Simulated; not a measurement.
# Ga8P8H22 at 3 levels of theory: results, times and hardware

Ga8P8H22 has 38 atoms, and is taken here with a charge of −1 and with spin multiplicity 2. A run at the PBE0-D4/def2-SVP level (510 basis functions) needed 27 s, on one NVIDIA H100 GPU and 2 threads of an AMD EPYC 7R13 (Zen 3). Every run below took under a minute.

Neighbour distances: Ga–P 2.37 to 2.46 Å, Ga–H 1.57 to 1.58 Å, P–H 1.43 Å. Single points, run with an electronic-structure code. Settings: def2-SVP (510 functions); unrestricted; no search from other starts; density fitting. Each run used one NVIDIA H100 GPU and 2 threads of an AMD EPYC 7R13 (Zen 3).
- LDA (started from an earlier run): 15 s; energy −18106.02922 hartree
- PBE-D4 (started from an earlier run): 16 s; energy −18136.90746 hartree
- PBE0-D4: 27 s; energy −18137.49893 hartree

No ratio to PBE-D4 is drawn for PBE0-D4, since the runs differ in settings. The highest filled level lies above zero in at least one run, where the extra charge is then held only by the finite basis.

The PBE0-D4 run was launched with `dft run in.yaml --threads 2 --pin off --events-out ev --progress --plain --max-ram 32768MiB --backend cuda --devices 0, --max-vram 18GiB`.

Each time is the wall time of a single run on a host shared with other jobs, which makes it rough. Other jobs may have used the GPU too. The times of the program are those of a development build of December 2026. Results belong to these settings; their convergence is not shown here.
